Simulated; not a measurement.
# Si2HOF: results and run times by method

Si2HOF (SMILES F[SiH]1O[Si]1) has 5 atoms, and is taken here as neutral and with spin multiplicity 1. A run at the CCSD(T)/def2-TZVPP level (160 basis functions) needed 45 s, on 1 thread of an Intel Xeon at 2.7 GHz. Every run below took under a minute.

Neighbour distances: Si–Si 2.25 Å, Si–F 1.63 Å, Si–O 1.63 to 1.80 Å, Si–H 1.45 Å. Single points, computed with an electronic-structure code. Hardware for each run: 1 thread of an Intel Xeon at 2.7 GHz.
- r²SCAN-D4 (def2-SVP, 69 functions; no search from other starts): 1.2 s; energy −754.24163 hartree, HOMO–LUMO gap 2.43 eV
- HF (STO-3G, 29 functions): 0.16 s; energy −743.62558 hartree

No cost ratio is given, since the runs differ in settings.

Another geometry was used too. Neighbour distances: Si–Si 2.28 Å, Si–F 1.62 Å, Si–O 1.70 to 1.73 Å, Si–H 1.48 Å. Single point, computed with an electronic-structure code. Settings: def2-TZVPP (160 functions). CCSD(T) (12 frozen orbitals) took 45 s on 1 thread of an Intel Xeon at 2.7 GHz. Result: energy −753.64875 hartree, correlation energy −0.74103 hartree.

The CCSD(T)/def2-TZVPP run was launched with `dft run input.yaml --threads 1 --pin off --max-ram 2610MiB --events-out events.jsonl --progress --plain --runs-dir runs`.

Times are wall-clock times, each measured once on a host shared with other jobs, which makes it rough. The times of the program are those of a development build of December 2026. Unless noted, its times include a search for a lower state from other starts. The results hold for the settings shown, and need not be converged.
